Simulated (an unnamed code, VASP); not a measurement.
# ZnGeAs2: results and run times by method

The system is a crystal of composition ZnGeAs2. A run at the HSE06 level (8 atoms, 4×4×2 k mesh) needed 1.9 min in the unnamed code, on one NVIDIA H100 GPU and 2 threads of an AMD EPYC 7R13 (Zen 3).

Cell: 8 atoms, space group P-4m2, edges of 4.035, 4.035 and 11.329 Å, angles of 90°, 23.06 Å³ per atom. Single points with forces, stress and bands on a path, run with the unnamed code. Settings: no spin polarisation.
- PBE (plane waves to 420 eV with PAW; 6×6×2 mesh): 27 s on 2 threads of an AMD EPYC 7R13 (Zen 3); no gap, pressure 2.5 GPa, largest force 0.124 eV/Å
- r²SCAN (plane waves to 500 eV with PAW; 6×6×2 mesh): 20 s on 2 threads of an AMD EPYC 7R13 (Zen 3); no gap, pressure 0.0 GPa, largest force 0.005 eV/Å
- HSE06 (plane waves to 420 eV with PAW; 4×4×2 mesh; also fields on a grid): 1.9 min on one NVIDIA H100 GPU and 2 threads of an AMD EPYC 7R13 (Zen 3); no gap, pressure 0.8 GPa, largest force 0.253 eV/Å

No ratio to PBE is drawn for r²SCAN or HSE06, since the runs differ in hardware or settings.

Starting cell: 8 atoms, space group P-4m2, edges of 4.031, 4.031 and 11.239 Å, angles of 90°, 22.83 Å³ per atom. Relaxation of cell and atoms, run with VASP 6.6.1. Settings: plane waves to 550 eV with PAW (As, Ge_d, Zn); a 6×6×2 k mesh; no spin polarisation. r²SCAN+rVV10 result: relaxed volume 22.85 Å³/atom, no gap.

r²SCAN+rVV10 includes a first relaxation with PBE.

Each step of the r²SCAN+rVV10 run was launched with `mpirun -np 1 vasp_std > vasp.out`.

Times are wall-clock times, each measured once on a shared host, where other jobs can slow it. Other jobs may have used the GPU too. The times of the unnamed code are those of a development build of December 2026. The results hold for the settings shown, and need not be converged.
